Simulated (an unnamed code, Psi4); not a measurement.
# What PBE and RPA@PBE cost for AuBr

AuBr (SMILES [Br][Au]) has 2 atoms, and is taken here as neutral and with spin multiplicity 1. A run at the RPA@PBE/def2-SVP level (64 basis functions) finished in 2.9 s in the unnamed code, on 1 thread of an Arm Neoverse N1.

Neighbour distances at the start: Au–Br 2.35 Å. Geometry optimisations, run with the unnamed code. Settings: def2-TZVPP (104 functions); core potential. Each run used 2 threads of an AMD EPYC (Zen 3).

| Method | Energy (hartree) | Dipole (D) | Wall time | Notes |
| --- | --- | --- | --- | --- |
| PBE-D4 | −2709.57168 | 2.87 | 22 s |  |
| r²SCAN-D4 | −2709.95583 | 3.19 | 36 s |  |
| B3LYP-D4 | −2709.99602 | 3.34 | 31 s |  |
| B2PLYP | −2709.39160 | – | 91 s | 9 frozen orbitals |

No ratio to PBE-D4 is drawn for r²SCAN-D4, B3LYP-D4 or B2PLYP, because of possibly different numbers of steps.

Neighbour distances: Au–Br 2.35 Å. Single points, run with the unnamed code. Settings: core potential. Each run used 1 thread of an Arm Neoverse N1.

| Method | Basis | Energy (hartree) | Correlation energy (hartree) | Wall time | Notes |
| --- | --- | --- | --- | --- | --- |
| MP2 | def2-TZVP (88 functions) | −2707.92656 | −0.68275 | 7.2 s | 9 frozen orbitals |
| RPA@PBE | def2-SVP (64 functions) | −2707.65866 | −0.77508 | 2.9 s | 9 frozen orbitals; density fitting |

No cost ratio is given, since the runs differ in settings.

The geometry is the same as just above. Single points, computed with Psi4 1.11. Settings: core potential.

| Method | Basis | Energy (hartree) | Correlation energy (hartree) | HOMO–LUMO gap (eV) | Dipole (D) | Hardware | Notes |
| --- | --- | --- | --- | --- | --- | --- | --- |
| PBE | def2-TZVP (88 functions) | −2709.56912 | – | 1.86 | 2.88 | 1 thread, AMD EPYC 7R43 (Zen 3) | also forces |
| PBE0 | def2-SVP (64 functions) | −2709.29087 | – | 3.91 | 3.34 | 1 thread, AMD EPYC 7R43 (Zen 3) | also forces |
| DSD-PBEPBE | def2-QZVP (147 functions) | −2708.95020 | – | – | – | 1 thread, Intel Xeon Platinum 8488C (Sapphire Rapids) | 9 frozen orbitals; density fitting for correlation |
| MP2 | def2-SVPD (76 functions) | −2707.50790 | −0.58310 | – | – | 1 thread, AMD EPYC 7R43 (Zen 3) | 9 frozen orbitals |

No ratio to PBE/def2-TZVP is drawn for PBE0/def2-SVP, DSD-PBEPBE/def2-QZVP or MP2/def2-SVPD, since the runs differ in hardware or settings.

The RPA@PBE/def2-SVP run was launched with `dft run job.yaml --threads 1 --pin off --max-ram 2610MiB --events-out events.jsonl --progress --plain --runs-dir runs`.

Times are wall-clock times, each measured once on a shared host, where other jobs can slow it. The times of the unnamed code are those of a development build of December 2026. Unless noted, its times include a search for a lower state from other starts. Results belong to these settings; their convergence is not shown here.
